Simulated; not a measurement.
# Timings for CHGa2: PBE, CCSDT(Q) and more

CHGa2 has 4 atoms, and is taken here as neutral and with spin multiplicity 4, which need not be its ground state. A run at the CCSDT(Q)/cc-pVTZ level (130 basis functions) took 33 s, on one NVIDIA H100 GPU and 2 threads of an AMD EPYC 7R13 (Zen 3). Every run below took under a minute.

Neighbour distances: Ga–C 2.00 to 2.02 Å, Ga–H 1.62 Å. Single points, computed with an electronic-structure code. Settings: unrestricted.

| Method | Basis | Energy (hartree) | Correlation energy (hartree) | Wall time | Hardware | Notes |
| --- | --- | --- | --- | --- | --- | --- |
| BLYP | cc-pVTZ (130 functions) | −3888.45874 | – | 2.1 s | 1 × NVIDIA H100 + 2 threads, AMD EPYC 7R13 (Zen 3) |  |
| PBE | cc-pVTZ (130 functions) | −3887.68635 | – | 2.1 s | 1 × NVIDIA H100 + 2 threads, AMD EPYC 7R13 (Zen 3) |  |
| r²SCAN | cc-pVTZ (130 functions) | −3888.27604 | – | 3.5 s | 1 × NVIDIA H100 + 2 threads, AMD EPYC 7R13 (Zen 3) |  |
| HF | cc-pVTZ (130 functions) | −3884.91471 | – | 20 s | 1 thread, AMD EPYC 7R13 (Zen 3) |  |
| B3LYP | cc-pVTZ (130 functions) | −3888.42721 | – | 1.7 s | 1 × NVIDIA H100 + 2 threads, AMD EPYC 7R13 (Zen 3) |  |
| PBE0 | cc-pVTZ (130 functions) | −3887.76706 | – | 1.7 s | 1 × NVIDIA H100 + 2 threads, AMD EPYC 7R13 (Zen 3) |  |
| ωB97M-V | cc-pVTZ (130 functions) | −3888.09799 | – | 3.1 s | 1 × NVIDIA H100 + 2 threads, AMD EPYC 7R13 (Zen 3) |  |
| B2PLYP | cc-pVTZ (130 functions) | −3887.45889 | – | 2.2 s | 1 × NVIDIA H100 + 2 threads, AMD EPYC 7R13 (Zen 3) | 29 frozen orbitals |
| MP2 | STO-3G (42 functions) | −3839.91018 | −0.07333 | 29 s | 1 thread, Arm Neoverse V1 | 19 frozen orbitals; also forces |
| RPA@PBE | cc-pVTZ (130 functions) | −3885.28853 | −0.43935 | 2.6 s | 1 × NVIDIA H100 + 2 threads, AMD EPYC 7R13 (Zen 3) | 29 frozen orbitals |
| CCSD(T) | cc-pVTZ (130 functions) | −3885.16517 | −0.25046 | 4.4 s | 1 × NVIDIA H100 + 2 threads, AMD EPYC 7R13 (Zen 3) | 29 frozen orbitals |
| CCSDT(Q) | cc-pVTZ (130 functions) | −3885.16742 | −0.25271 | 33 s | 1 × NVIDIA H100 + 2 threads, AMD EPYC 7R13 (Zen 3) | 29 frozen orbitals |

No ratio to PBE/cc-pVTZ is drawn for the higher levels, because of different hardware or settings or searches for a lower state. ⟨S²⟩ of the unrestricted determinant reaches 5.02, against 3.75 for a pure spin state. CCSDT(Q)/cc-pVTZ lies 2.25 millihartree below CCSD(T)/cc-pVTZ.

The CCSDT(Q)/cc-pVTZ run was launched with `dft run in.yaml --threads 2 --pin off --events-out ev --progress --plain --max-ram 16896MiB --backend cuda --devices 0, --max-vram 18GiB`.

Times are wall-clock times, each measured once on a host shared with other jobs, which makes it rough. Other jobs may have used the GPU too. The times of the program are those of a development build of December 2026. Unless noted, its times include a search for a lower state from other starts. Results belong to these settings; their convergence is not shown here.
